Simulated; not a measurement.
# C4H7B2N at 3 levels of theory: results, times and hardware

C4H7B2N (SMILES Bc1c[nH]c(B)c1) has 14 atoms, and is taken here as neutral and with spin multiplicity 1. A run at the CCSD(T)/def2-SVP level (133 basis functions) needed 24 s, on 2 threads of an Intel Xeon Platinum 8259CL (Cascade Lake).

Neighbour distances include: C–N 1.34 to 1.41 Å, C–C 1.40 to 1.43 Å, B–C 1.51 to 1.52 Å, N–H 1.01 Å. Single points, computed with an electronic-structure code. Each one ran with 2 threads of an Intel Xeon Platinum 8259CL (Cascade Lake).
- MP2 (def2-TZVPP, 315 functions; 7 frozen orbitals): 13 s; energy −260.47084 hartree, correlation energy −1.03304 hartree
- CCSD(T) (def2-SVP, 133 functions; 7 frozen orbitals): 24 s; energy −260.09382 hartree, correlation energy −0.93860 hartree

No cost ratio is given, since the runs differ in settings.

Another geometry was used too. Neighbour distances include: C–N 1.33 to 1.39 Å, C–C 1.39 to 1.42 Å, B–C 1.51 to 1.52 Å, N–H 1.01 Å. Single point, computed with an electronic-structure code. Settings: def2-SVP (133 functions); no search from other starts. r²SCAN-D4 took 2.4 s on 2 threads of an Intel Xeon Platinum 8259CL (Cascade Lake). Result: energy −260.71013 hartree, HOMO–LUMO gap 3.96 eV.

The CCSD(T)/def2-SVP run was launched with `dft run input.yaml --threads 2 --pin off --max-ram 5220MiB --events-out events.jsonl --progress --plain --runs-dir runs`.

Each time is the wall time of a single run on a shared host, where other jobs can slow it. The times of the program are those of a development build of December 2026. Unless noted, its times include a search for a lower state from other starts. The results hold for the settings shown, and need not be converged.
